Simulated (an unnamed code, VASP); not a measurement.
# The cost of calculations on Sr2Bi2Se3O2

The system is a crystal of composition Sr2Bi2Se3O2.

Cell: 9 atoms, space group C2/m, edges of 4.136, 7.186 and 8.468 Å, angles of 76.3°, 75.9° and 73.3°, 25.55 Å³ per atom. Single points with forces, stress, Bader charges and fields on a grid, run with the unnamed code. Settings: plane waves to 420 eV with PAW; a 6×6×6 k mesh; no spin polarisation. Each run used 2 threads of an Arm Neoverse N1.

| Method | Gap (eV) | Pressure (GPa) | Largest force (eV/Å) | Wall time |
| --- | --- | --- | --- | --- |
| PBE | 1.23 | −0.4 | 0.196 | 2.2 min |
| PBEsol | 1.17 | −3.1 | 0.413 | 1.8 min |

No ratio is drawn from the two times, since the runs differ in settings.

Another cell: 18 atoms, space group C2/m, edges of 9.500, 4.085 and 13.437 Å, angles of 90°, 122.9° and 90°, 24.33 Å³ per atom. Single point with forces, stress and field gradients, run with VASP 6.6.1. Settings: plane waves to 580 eV with PAW (Bi_d, O, Se, Sr_sv); a 3×6×2 k mesh; no spin polarisation; r²SCAN. Result: gap 1.44 eV, pressure 0.5 GPa, largest force 0.317 eV/Å.

Each step of the r²SCAN run was launched with `mpirun -np 4 vasp_std > vasp.out`.

Each time is the wall time of a single run on a shared host, where other jobs can slow it. The unnamed code was a development build of December 2026, and later builds may differ in speed. Gaps are read on the k mesh, which can miss the band edges. Results belong to these settings; their convergence is not shown here.
